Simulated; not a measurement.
# What HF and r²SCAN cost for C2H4FSn

C2H4FSn has 8 atoms, and is taken here with a charge of +1 and with spin multiplicity 1. A run at the r²SCAN-D4/def2-SVP level (88 basis functions) needed 2.7 s, on 1 thread of an Arm Neoverse V1.

Neighbour distances: Sn–F 2.02 Å, C–C 1.34 Å, C–H 1.09 to 1.10 Å. No bond of normal length joins C2H4 and SnF, which come within 2.78 Å. Single points, run with an electronic-structure code. Hardware for each run: 1 thread of an Arm Neoverse V1.
- r²SCAN-D4 (def2-SVP, 88 functions; no search from other starts; core potential): 2.7 s; energy −392.34636 hartree
- HF (STO-3G, 46 functions): 0.62 s; energy −6138.23191 hartree

No cost ratio is given, since the runs differ in settings.

The r²SCAN-D4/def2-SVP run was launched with `dft run input.yaml --threads 1 --pin off --max-ram 2610MiB --events-out events.jsonl --progress --plain --runs-dir runs`.

Times are wall-clock times, each measured once on a host shared with other jobs, which makes it rough. The times of the program are those of a development build of December 2026. Unless noted, its times include a search for a lower state from other starts. Results belong to these settings; their convergence is not shown here.
